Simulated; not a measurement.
Zr31SbHO64: results and run times by method

The system is a supercell of composition Zr31SbHO64. A run at the HSE06 level (97 atoms, 1×1×1 shifted k mesh) finished in 32 s, on one NVIDIA GB200 GPU and 8 threads of an Arm Neoverse V2.

Cell: 97 atoms, edges of 10.256, 10.423 and 10.590 Å, angles of 90°, 99.6° and 90°, 11.51 Å³ per atom. Single point with forces, populations and analysis of states, computed with an electronic-structure code. Settings: plane waves to 420 eV with PAW; a 1×1×1 shifted k mesh; no spin polarisation; symmetry off. HSE06 took 32 s on one NVIDIA GB200 GPU and 8 threads of an Arm Neoverse V2. Result: gap 3.70 eV, largest force 0.887 eV/Å.

The forces show that the atoms are well away from equilibrium.

Starting cell: 97 atoms, edges of 10.256, 10.423 and 10.590 Å, angles of 90°, 99.6° and 90°, 11.51 Å³ per atom. Its atoms' positions may differ from those above. Relaxation of the atoms, computed with an electronic-structure code. Further output: populations. Settings: plane waves to 420 eV with PAW; a 1×1×1 shifted k mesh; no spin polarisation; symmetry off. PBEsol took 20 s on one NVIDIA GB200 GPU and 8 threads of an Arm Neoverse V2. Result: gap 2.55 eV.

The HSE06 run was launched with:
    dft run in.yaml --threads 8 --pin off --max-ram 118750MiB --runs-dir r --events-out ev --progress --plain --backend cuda --devices 0, --max-vram 170GiB

Each time is the wall time of a single run on a shared host, where other jobs can slow it. Other jobs may have used the GPU too. The times of the program are those of a development build of December 2026. Gaps lie between the cell's highest filled and lowest empty level on the k mesh. The results hold for the settings shown, and need not be converged.
